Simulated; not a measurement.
# B12Si: results and run times by method

B12Si has 13 atoms, and is taken here as neutral and with spin multiplicity 3, which need not be its ground state. A run at the PBE0-D4/def2-TZVP level (409 basis functions) needed 91 s, on 4 threads of an Arm Neoverse V1.

Neighbour distances: B–Si 2.00 to 2.07 Å, B–B 1.55 to 2.03 Å. Single points, run with an electronic-structure code. Settings: def2-TZVP (409 functions); unrestricted; no search from other starts. Each one ran with 4 threads of an Arm Neoverse V1.

| Method | Energy (hartree) | Wall time | Notes |
| --- | --- | --- | --- |
| PBE-D4 | −586.94030 | 21 s | started from an earlier run |
| r²SCAN-D4 | −587.31215 | 48 s | started from an earlier run |
| PBE0-D4 | −586.99282 | 91 s |  |

No ratio to PBE-D4 is drawn for r²SCAN-D4 or PBE0-D4, because of different settings or a start from an earlier run.

The PBE0-D4 run was launched with `dft run in.yaml --threads 4 --pin off --events-out ev --progress --plain --max-ram 6963MiB`.

Times are wall-clock times, each measured once on a host shared with other jobs, which makes it rough. The times of the program are those of a development build of December 2026. Results belong to these settings; their convergence is not shown here.
